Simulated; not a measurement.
# How long does CCSD(T) take for CH6AlFGe?

CH6AlFGe (SMILES F[CH2][AlH][GeH3]) has 10 atoms, and is taken here as neutral and with spin multiplicity 1. A run at the CCSD(T)/def2-TZVPP level (236 basis functions) took 97 s, on 4 threads of an Arm Neoverse V2. Every run below took under five minutes.

Neighbour distances include: Al–Ge 2.47 Å, Al–C 1.98 Å, C–F 1.40 Å, Ge–H 1.54 Å. Single points, run with an electronic-structure code. Each one ran with 4 threads of an Arm Neoverse V2.

| Method | Basis | Energy (hartree) | Correlation energy (hartree) | HOMO–LUMO gap (eV) | Dipole (D) | Wall time | Notes |
| --- | --- | --- | --- | --- | --- | --- | --- |
| PBE-D4 | def2-TZVPP (236 functions) | −2460.42385 | – | 3.62 | 1.59 | 1.8 s | also forces |
| r²SCAN-D4 | def2-TZVPP (236 functions) | −2460.92521 | – | 4.14 | 1.69 | 3.6 s | also forces |
| PBE0-D4 | def2-TZVPP (236 functions) | −2460.50977 | – | 5.57 | – | 2.2 s |  |
| ωB97M-V | def2-TZVPP (236 functions) | −2460.83454 | – | 9.25 | 1.82 | 8.5 s | also forces |
| ωB97X-V | def2-TZVPP (236 functions) | −2460.75430 | – | 9.72 | – | 6.0 s |  |
| B2PLYP | def2-TZVPP (236 functions) | −2460.44693 | – | – | – | 3.6 s | 16 frozen orbitals |
| MP2 | def2-QZVPP (453 functions) | −2459.24807 | −1.06834 | – | – | 15 s | 16 frozen orbitals |
| CCSD(T) | def2-TZVPP (236 functions) | −2458.95308 | −0.82890 | – | – | 97 s | 16 frozen orbitals |

At the same numerical settings on the same kind of machine, r²SCAN-D4/def2-TZVPP took about 2.0 times as long as PBE-D4/def2-TZVPP, and ωB97M-V/def2-TZVPP about 4.7 times. No ratio to PBE-D4/def2-TZVPP is drawn for the other higher levels, since the runs differ in settings.

The CCSD(T)/def2-TZVPP run was launched with `dft run in.yaml --threads 4 --pin off --events-out ev --progress --plain --max-ram 10444MiB`.

Each time is the wall time of a single run on a shared host, where other jobs can slow it. The times of the program are those of a development build of December 2026. Unless noted, its times include a search for a lower state from other starts. Results belong to these settings; their convergence is not shown here.
